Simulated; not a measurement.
# The cost of calculations on C2H6MoO3

C2H6MoO3 (SMILES C[O][Mo]([CH3])(=[O])=[O]) has 12 atoms, and is taken here as neutral and with spin multiplicity 1. A run at the CCSD(T)/def2-SVP level (131 basis functions) finished in 12 s, on 4 threads of an AMD EPYC 9R45 (Zen 5). Every run below took under a minute.

Neighbour distances: Mo–O 1.68 to 1.85 Å, Mo–C 2.10 Å, C–O 1.41 Å, C–H 1.09 Å. Single points, run with an electronic-structure code. Settings: core potential. Each run used 4 threads of an AMD EPYC 9R45 (Zen 5).

| Method | Basis | Energy (hartree) | Correlation energy (hartree) | HOMO–LUMO gap (eV) | Dipole (D) | Wall time | Notes |
| --- | --- | --- | --- | --- | --- | --- | --- |
| LDA | def2-TZVPP (295 functions) | −371.52034 | – | 4.25 | – | 0.90 s |  |
| revPBE-D4 | def2-TZVPP (295 functions) | −373.98335 | – | 4.27 | – | 1.3 s |  |
| B97M-V | def2-TZVPP (295 functions) | −373.91265 | – | 4.80 | – | 4.8 s |  |
| r²SCAN-D4 | def2-TZVPP (295 functions) | −373.86729 | – | 4.67 | 3.75 | 2.7 s | also forces |
| HSE06-D4 | def2-TZVPP (295 functions) | −373.60126 | – | 5.79 | – | 2.2 s |  |
| PBE0-D4 | def2-TZVPP (295 functions) | −373.61670 | – | 6.58 | – | 1.9 s |  |
| r²SCAN0-D4 | def2-TZVPP (295 functions) | −373.73651 | – | 6.83 | – | 2.6 s |  |
| PBE-QIDH | def2-TZVPP (295 functions) | −373.50839 | – | – | – | 4.0 s | 5 frozen orbitals |
| MP2 | def2-TZVPP (295 functions) | −373.20815 | −1.69052 | – | – | 2.6 s | 5 frozen orbitals |
| RPA@PBE | def2-TZVPP (295 functions) | −373.88144 | −2.46304 | – | – | 5.0 s | 5 frozen orbitals |
| CCSD(T) | def2-SVP (131 functions) | −372.44528 | −1.33674 | – | – | 12 s | 5 frozen orbitals |

With matching settings and hardware, PBE-QIDH/def2-TZVPP took about 3.1 times as long as revPBE-D4/def2-TZVPP, MP2/def2-TZVPP about 2.0 times and RPA@PBE/def2-TZVPP about 3.9 times. No ratio to revPBE-D4/def2-TZVPP is drawn for r²SCAN-D4/def2-TZVPP or CCSD(T)/def2-SVP, since the runs differ in settings.

The CCSD(T)/def2-SVP run was launched with `dft run in.yaml --threads 4 --pin off --events-out ev --progress --plain --max-ram 11315MiB`.

Each time is the wall time of a single run on a host shared with other jobs, which makes it rough. The program was a development build of December 2026, and later builds may differ in speed. Unless noted, its times include a search for a lower state from other starts. The results hold for the settings shown, and need not be converged.
